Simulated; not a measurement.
C5H6O4 at 3 levels of theory: results, times and hardware

C5H6O4 (SMILES O=COCC=CC(=O)O) has 15 atoms, and is taken here as neutral and with spin multiplicity 1. A run at the CCSD(T)/def2-SVP level (156 basis functions) needed 69 s, on 4 threads of an Arm Neoverse V1. Every run below took under five minutes.

Neighbour distances: C–O 1.21 to 1.44 Å, C–C 1.35 to 1.50 Å, O–H 0.98 Å, C–H 1.10 to 1.12 Å. Single points, computed with an electronic-structure code. Each run used 4 threads of an Arm Neoverse V1.

Method   Basis                       Energy (hartree)  Correlation energy (hartree)  Wall time  Notes
MP2      def2-TZVPP (363 functions)  −494.20667        −1.72170                      13 s       9 frozen orbitals
CCSD(T)  def2-SVP (156 functions)    −493.38000        −1.47575                      69 s       9 frozen orbitals

No ratio is drawn from the two times, since the runs differ in settings.

Another geometry was used too. Neighbour distances: C–O 1.19 to 1.43 Å, C–C 1.33 to 1.49 Å, O–H 0.97 Å, C–H 1.08 to 1.10 Å. Single point, computed with an electronic-structure code. Settings: def2-SVP (156 functions); no search from other starts. r²SCAN-D4 took 2.1 s on 4 threads of an Arm Neoverse V1. Result: energy −494.41012 hartree.

The CCSD(T)/def2-SVP run was launched with:
    dft run input.yaml --threads 4 --pin off --max-ram 7830MiB --events-out events.jsonl --progress --plain --runs-dir runs

Times are wall-clock times, each measured once on a shared host, where other jobs can slow it. The times of the program are those of a development build of December 2026. Unless noted, its times include a search for a lower state from other starts. Results belong to these settings; their convergence is not shown here.
